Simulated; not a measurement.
# What PBE and CCSD(T) cost for CH5BOSi

CH5BOSi has 9 atoms, and is taken here as neutral and with spin multiplicity 1. A run at the CCSD(T)/def2-TZVPP level (205 basis functions) finished in 73 s, on 2 threads of an Arm Neoverse V2. Every run below took under five minutes.

Neighbour distances include: Si–C 1.93 Å, B–Si 1.98 Å, C–O 1.12 Å, Si–H 1.49 Å. Single points, run with an electronic-structure code. Settings: def2-TZVPP (205 functions). Each run used 2 threads of an Arm Neoverse V2.

| Method | Energy (hartree) | Correlation energy (hartree) | HOMO–LUMO gap (eV) | Wall time | Notes |
| --- | --- | --- | --- | --- | --- |
| PBE-D4 | −430.36262 | – | – | 2.4 s |  |
| r²SCAN-D4 | −430.57626 | – | – | 4.9 s |  |
| B3LYP-D4 | −430.72084 | – | – | 2.6 s |  |
| PBE0-D4 | −430.39202 | – | 4.94 | 3.0 s |  |
| ωB97M-V | −430.59663 | – | – | 8.5 s |  |
| CCSD(T) | −429.94419 | −0.69319 | – | 73 s | 8 frozen orbitals |

At the same numerical settings on the same kind of machine, r²SCAN-D4 took about 2.1 times as long as PBE-D4, ωB97M-V about 3.6 times and CCSD(T) about 31 times.

The CCSD(T) run was launched with `dft run in.yaml --threads 2 --pin off --events-out ev --progress --plain --max-ram 4352MiB`.

Times are wall-clock times, each measured once on a host shared with other jobs, which makes it rough. The times of the program are those of a development build of December 2026. Unless noted, its times include a search for a lower state from other starts. Results belong to these settings; their convergence is not shown here.
